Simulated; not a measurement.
# C5H5BFN at 2 levels of theory: results, times and hardware

C5H5BFN (SMILES Bc1ccc(F)cn1) has 13 atoms, and is taken here as neutral and with spin multiplicity 1. A run at the r²SCAN-D4/def2-SVP level (137 basis functions) needed 1.8 s, on 2 threads of an Intel Xeon 6975P-C (Granite Rapids). Every run below took under ten seconds.

Neighbour distances include: C–F 1.34 Å, C–N 1.31 to 1.34 Å, C–C 1.38 to 1.40 Å, B–C 1.56 Å. Single points, run with an electronic-structure code. Hardware for each run: 2 threads of an Intel Xeon 6975P-C (Granite Rapids).
- r²SCAN-D4 (def2-SVP, 137 functions; no search from other starts): 1.8 s; energy −372.46598 hartree, HOMO–LUMO gap 3.23 eV
- HF (STO-3G, 45 functions): 0.22 s; energy −366.04376 hartree

No ratio is drawn from the two times, since the runs differ in settings.

The r²SCAN-D4/def2-SVP run was launched with `dft run input.yaml --threads 2 --pin off --max-ram 5220MiB --events-out events.jsonl --progress --plain --runs-dir runs`.

Times are wall-clock times, each measured once on a shared host, where other jobs can slow it. The times of the program are those of a development build of December 2026. Unless noted, its times include a search for a lower state from other starts. The results hold for the settings shown, and need not be converged.
